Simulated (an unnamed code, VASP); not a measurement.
# What HSE06 cost for K8Mg3Zn5F24

The system is a periodic cell of composition K8Mg3Zn5F24. A run at the HSE06 level (40 atoms, 1×1×1 shifted k mesh) finished in 11 s in the unnamed code, on one NVIDIA GB300 GPU and 8 threads of an Arm Neoverse V2.

Cell: 40 atoms, edges of 8.062 Å, angles of 90°, 13.10 Å³ per atom. Single point with forces, populations and analysis of states, run with the unnamed code. Settings: plane waves to 420 eV with PAW; a 1×1×1 shifted k mesh; no spin polarisation; symmetry off. HSE06 took 11 s on one NVIDIA GB300 GPU and 8 threads of an Arm Neoverse V2. Result: gap 8.01 eV, largest force 0.091 eV/Å.

The cell is the same as above. Single point with forces, stress and fields on a grid, computed with VASP 6.6.1. Settings: plane waves to 520 eV with PAW (F, K_sv, Mg, Zn); a 1×1×1 shifted k mesh; no spin polarisation; symmetry off. PBEsol result: gap 5.29 eV, pressure 0.1 GPa, largest force 0.083 eV/Å.

A busy host probably lengthened the run of PBEsol.

The HSE06 run was launched with `dft run in.yaml --threads 8 --pin off --max-ram 118750MiB --runs-dir r --events-out ev --progress --plain --backend cuda --devices 0,`.

Each time is the wall time of a single run on a host shared with other jobs, which makes it rough. Other jobs may have used the GPU too. The times of the unnamed code are those of a development build of December 2026. Gaps are read on the k mesh, which can miss the band edges. The 1×1×1 mesh is coarse, and a denser one would cost more. Results belong to these settings; their convergence is not shown here.
